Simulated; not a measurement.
# C4H6Zn: results and run times by method

C4H6Zn has 11 atoms, and is taken here as neutral and with spin multiplicity 1. A run at the r²SCAN-D4/def2-SVP level (117 basis functions) finished in 7.5 s, on 2 threads of an AMD EPYC (Zen 3). Every run below took under a minute.

Neighbour distances: Zn–C 2.38 Å, C–C 1.22 to 1.53 Å, C–H 1.05 to 1.10 Å. Single points, run with an electronic-structure code. Each run used 2 threads of an AMD EPYC (Zen 3).

| Method | Basis | Energy (hartree) | Wall time | Notes |
| --- | --- | --- | --- | --- |
| r²SCAN-D4 | def2-SVP (117 functions) | −1934.84396 | 7.5 s | no search from other starts |
| HF | STO-3G (44 functions) | −1910.17651 | 13 s |  |

No ratio is drawn from the two times, since the runs differ in settings. A busy host probably lengthened the run of HF/STO-3G.

The r²SCAN-D4/def2-SVP run was launched with `dft run input.yaml --threads 2 --pin off --max-ram 4350MiB --events-out events.jsonl --progress --plain --runs-dir runs`.

Each time is the wall time of a single run on a shared host, where other jobs can slow it. The times of the program are those of a development build of December 2026. Unless noted, its times include a search for a lower state from other starts. Results belong to these settings; their convergence is not shown here.
